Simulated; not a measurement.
# The cost of calculations on Mg2Zn3O

The system is a crystal of composition Mg2Zn3O. A run at the r²SCAN level (6 atoms, 12×12×4 k mesh) finished in 19 s, on 1 thread of an Intel Xeon 6975P-C (Granite Rapids). Every run below took under a minute.

Cell: 6 atoms, space group P-3m1, edges of 3.020, 3.020 and 11.138 Å, angles of 90°, 90° and 120°, 14.66 Å³ per atom. Single points with forces and stress, computed with an electronic-structure code. Settings: a 12×12×4 k mesh; no spin polarisation. Each run used 1 thread of an Intel Xeon 6975P-C (Granite Rapids).
- PBE (plane waves to 420 eV with PAW; also bands on a path, DOS, Bader charges and populations): 48 s; no gap, pressure 0.0 GPa, largest force 0.009 eV/Å
- r²SCAN (plane waves to 500 eV with PAW): 19 s; no gap, pressure −3.3 GPa, largest force 0.120 eV/Å

No cost ratio is given, since the runs differ in settings.

The r²SCAN run was launched with `dft run input.yaml --threads 1 --pin off --max-ram 2560MiB --backend cpu --events-out ev --progress --plain --runs-dir out`.

Times are wall-clock times, each measured once on a host shared with other jobs, which makes it rough. The program was a development build of December 2026, and later builds may differ in speed. The results hold for the settings shown, and need not be converged.
